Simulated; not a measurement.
# The cost of calculations on AlSiH2ClF

AlSiH2ClF has 6 atoms, and is taken here with a charge of +1 and with spin multiplicity 1. A run at the r²SCAN-D4/def2-SVP level (78 basis functions) needed 2.8 s, on 1 thread of an Arm Neoverse V2. Every run below took under ten seconds.

Neighbour distances include: Al–Cl 1.99 Å, Si–F 2.08 Å, Al–F 1.77 Å, Si–H 1.48 Å. Single points, computed with an electronic-structure code. Each one ran with 1 thread of an Arm Neoverse V2.
- r²SCAN-D4 (def2-SVP, 78 functions; no search from other starts): 2.8 s; energy −1092.43212 hartree, HOMO–LUMO gap 2.95 eV
- HF (STO-3G, 34 functions): 0.32 s; energy −1078.32059 hartree

No ratio is drawn from the two times, since the runs differ in settings.

The r²SCAN-D4/def2-SVP run was launched with `dft run input.yaml --threads 1 --pin off --max-ram 2610MiB --events-out events.jsonl --progress --plain --runs-dir runs`.

Times are wall-clock times, each measured once on a shared host, where other jobs can slow it. The program was a development build of December 2026, and later builds may differ in speed. Unless noted, its times include a search for a lower state from other starts. Results belong to these settings; their convergence is not shown here.
